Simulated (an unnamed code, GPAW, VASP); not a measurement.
# MnO: results and run times by method

The system is a crystal of composition MnO. A relaxation of cell and atoms at the B3LYP level (2 atoms, 5×5×5 k mesh) needed 51 s in the unnamed code, on 2 threads of an Intel Xeon 6975P-C (Granite Rapids).

Starting cell: 2 atoms, space group Fm-3m, edges of 3.145 Å, angles of 60°, 10.99 Å³ per atom. Relaxations of cell and atoms, computed with the unnamed code. Settings: spin-polarised.

| Method | Basis | k mesh | Relaxed volume (Å³/atom) | Gap (eV) | Net moment (μB) | Wall time | Hardware | Notes |
| --- | --- | --- | --- | --- | --- | --- | --- | --- |
| PBE | PAW, 420 eV | 10×10×10 | 11.00 | none | 4.79 | 3.0 s | 2 threads, Arm Neoverse V2 |  |
| r²SCAN-D4 | PAW, 500 eV | 10×10×10 | 10.94 | none | 5.00 | 14 s | 2 threads, Arm Neoverse V1 |  |
| HF | PAW, 420 eV | 5×5×5 | 11.50 | 11.01 | 5.00 | 63 s | 2 threads, Arm Neoverse V2 | also fields on a grid |
| B3LYP | PAW, 420 eV | 5×5×5 | 11.36 | 1.97 | 5.00 | 51 s | 2 threads, Intel Xeon 6975P-C (Granite Rapids) |  |
| HSE06 | PAW, 420 eV | 5×5×5 | 11.05 | 1.44 | 5.00 | 50 s | 2 threads, Arm Neoverse V1 |  |
| PBEsol0 | PAW, 420 eV | 5×5×5 | 10.74 | 2.13 | 5.00 | 60 s | 2 threads, Arm Neoverse V2 | also fields on a grid |

No ratio to PBE is drawn for the higher levels, since the runs differ in hardware or settings.

The cell is the same as at the start above. Single points with populations, computed with VASP 6.6.1. Settings: plane waves to 520 eV with PAW (Mn_pv, O); spin-polarised.

| Method | k mesh | Gap (eV) | Pressure (GPa) | Net moment (μB) |
| --- | --- | --- | --- | --- |
| PBE | 10×10×10 | none | 0.2 | 4.79 |
| r²SCAN-D4 | 10×10×10 | none | −0.7 | 5.00 |
| HF | 5×5×5 | 11.25 | 8.9 | 5.00 |
| HSE06 | 6×6×6 | 1.24 | 1.4 | 5.00 |

The cell is the same as above. Single points with forces and stress, run with the unnamed code. Settings: plane waves to 420 eV with PAW; a 6×6×6 k mesh; spin-polarised.

| Method | Gap (eV) | Pressure (GPa) | Net moment (μB) | Wall time | Hardware | Notes |
| --- | --- | --- | --- | --- | --- | --- |
| PBE | none | −1.4 | 4.72 | 1.9 s | 2 threads, Arm Neoverse V2 | also bands on a path |
| PBE0 | 1.96 | 0.9 | 5.00 | 33 s | 1 × NVIDIA H100 + 2 threads, AMD EPYC 7R13 (Zen 3) |  |

No ratio is drawn from the two times, since the runs differ in hardware and settings.

The cell is the same as above. Single points, run with GPAW 26.7.0. Settings: spin-polarised.

| Method | Basis | k mesh | Gap (eV) | Net moment (μB) | Notes |
| --- | --- | --- | --- | --- | --- |
| PBE | PAW, 650 eV | 8×8×8 | none | 4.75 | also stress |
| r²SCAN | PAW, 650 eV | 8×8×8 | none | 4.99 | also stress |
| B3LYP | PAW, 600 eV | 3×3×3 | 2.31 | 5.00 |  |

No ratio to PBE is drawn for r²SCAN or B3LYP, because of different hardware or settings or possibly different loads on the hosts.

The B3LYP (unnamed code) run was launched with `dft run input.yaml --threads 2 --pin off --max-ram 5632MiB --backend cpu --events-out ev --progress --plain --runs-dir out`.

Times are wall-clock times, each measured once on a shared host, where other jobs can slow it. Other jobs may have used the GPU too. The times of the unnamed code are those of a development build of December 2026. With spin, its times can include a search for a lower state. Gaps are read on the k mesh, which can miss the band edges. The 3×3×3 mesh is coarse, and a denser one would cost more. Some runs may not have reached the lowest state. The results hold for the settings shown, and need not be converged.
